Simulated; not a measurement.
What PBE and r²SCAN cost for Pb3TeSe2

The system is a crystal of composition Pb3TeSe2. A run at the r²SCAN level (12 atoms, 4×4×6 k mesh) finished in 3.0 min, on 4 threads of an AMD EPYC 7B13 (Zen 3). Every run below took under five minutes.

Cell: 12 atoms, space group C2/c, edges of 8.218, 8.218 and 6.382 Å, angles of 102.6°, 102.6° and 103.5°, 32.67 Å³ per atom. Single points with forces, stress, bands on a path, DOS, populations and fields on a grid, computed with an electronic-structure code. Settings: a 4×4×6 k mesh; no spin polarisation.

Method  Basis        Gap (eV)  Pressure (GPa)  Largest force (eV/Å)  Wall time  Hardware
PBE     PAW, 420 eV  0.95      0.0             0.006                 2.3 min    4 threads, Intel Xeon Platinum 8259CL (Cascade Lake)
r²SCAN  PAW, 500 eV  1.22      −0.9            0.174                 3.0 min    4 threads, AMD EPYC 7B13 (Zen 3)

No ratio is drawn from the two times, since the runs differ in hardware and settings.

The r²SCAN run was launched with:
    dft run input.yaml --threads 4 --pin off --max-ram 8192MiB --backend cpu --events-out ev --progress --plain --runs-dir out

Times are wall-clock times, each measured once on a shared host, where other jobs can slow it. The times of the program are those of a development build of December 2026. Gaps are read on the k mesh, which can miss the band edges. Results belong to these settings; their convergence is not shown here.
